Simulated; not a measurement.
# How long does r²SCAN take for Ge4Bi2O?

The system is a crystal of composition Ge4Bi2O. A run at the r²SCAN level (7 atoms, 12×12×4 k mesh) took 2.5 min, on 1 thread of an Arm Neoverse V2. Every run below took under five minutes.

Cell: 7 atoms, space group P3m1, edges of 4.260, 4.260 and 12.694 Å, angles of 90°, 90° and 120°, 28.50 Å³ per atom. Single points with forces and stress, computed with an electronic-structure code. Settings: no spin polarisation. Each one ran with 1 thread of an Arm Neoverse V2.
- PBE (plane waves to 420 eV with PAW; 6×6×2 mesh): 13 s; gap 0.16 eV, pressure 0.2 GPa, largest force 0.115 eV/Å
- r²SCAN (plane waves to 500 eV with PAW; 12×12×4 mesh): 2.5 min; no gap, pressure −2.2 GPa, largest force 0.381 eV/Å

No ratio is drawn from the two times, since the runs differ in settings.

The r²SCAN run was launched with `dft run input.yaml --threads 1 --pin off --max-ram 2560MiB --backend cpu --events-out ev --progress --plain --runs-dir out`.

Each time is the wall time of a single run on a shared host, where other jobs can slow it. The times of the program are those of a development build of December 2026. Gaps are read on the k mesh, which can miss the band edges. Results belong to these settings; their convergence is not shown here.
